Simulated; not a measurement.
# Timings for Al4Sb4: PBE, PBE0 and more

Al4Sb4 has 8 atoms, and is taken here with a charge of −1 and with spin multiplicity 2. A run at the PBE0-D4/def2-SVP level (176 basis functions) finished in 22 s, on 4 threads of an Arm Neoverse V2, building on an earlier run. Every run below took under a minute.

Neighbour distances: Sb–Sb 2.89 Å, Al–Sb 2.55 to 3.20 Å, Al–Al 2.55 to 2.88 Å. Single points, computed with an electronic-structure code. Settings: def2-SVP (176 functions); unrestricted; no search from other starts; core potential; started from an earlier run. Each run used 4 threads of an Arm Neoverse V2.

| Method | Energy (hartree) | Wall time | Notes |
| --- | --- | --- | --- |
| PBE-D4 | −1930.20651 | 11 s | also forces |
| r²SCAN-D4 | −1931.01229 | 28 s |  |
| PBE0-D4 | −1930.32902 | 22 s |  |

No ratio to PBE-D4 is drawn for r²SCAN-D4 or PBE0-D4, since the runs differ in settings.

The PBE0-D4 run was launched with `dft run in.yaml --threads 4 --pin off --events-out ev --progress --plain --max-ram 6963MiB`.

Each time is the wall time of a single run on a shared host, where other jobs can slow it. The program was a development build of December 2026, and later builds may differ in speed. Results belong to these settings; their convergence is not shown here.
